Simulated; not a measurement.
# The cost of calculations on SnH2SO

SnH2SO (SMILES O[S]#[SnH]) has 5 atoms, and is taken here as neutral and with spin multiplicity 1. A run at the CCSD(T)/def2-TZVPP level (151 basis functions) took 79 s, on 1 thread of an Arm Neoverse V1. Every run below took under five minutes.

Neighbour distances: Sn–S 2.44 Å, S–O 1.71 Å, Sn–H 1.80 Å, O–H 0.97 Å. Single points, run with an electronic-structure code. Settings: core potential. Each run used 1 thread of an Arm Neoverse V1.

| Method | Basis | Energy (hartree) | Correlation energy (hartree) | HOMO–LUMO gap (eV) | Dipole (D) | Wall time | Notes |
| --- | --- | --- | --- | --- | --- | --- | --- |
| PBE0 | def2-TZVPD (160 functions) | −688.74362 | – | 4.11 | 1.80 | 8.7 s | also forces |
| CCSD(T) | def2-TZVPP (151 functions) | −687.70853 | −0.76971 | – | – | 79 s | 10 frozen orbitals |

No ratio is drawn from the two times, since the runs differ in settings.

Another geometry was used too. Neighbour distances: Sn–S 2.40 Å, S–O 1.71 Å, Sn–H 1.81 Å, O–H 0.96 Å. Single point, run with an electronic-structure code. Settings: def2-SVP (68 functions); no search from other starts; core potential. r²SCAN-D4 took 1.9 s on 1 thread of an Arm Neoverse V1. Result: energy −688.72480 hartree.

The CCSD(T)/def2-TZVPP run was launched with `dft run input.yaml --threads 1 --pin off --max-ram 2610MiB --events-out events.jsonl --progress --plain --runs-dir runs`.

Each time is the wall time of a single run on a host shared with other jobs, which makes it rough. The times of the program are those of a development build of December 2026. Unless noted, its times include a search for a lower state from other starts. The results hold for the settings shown, and need not be converged.
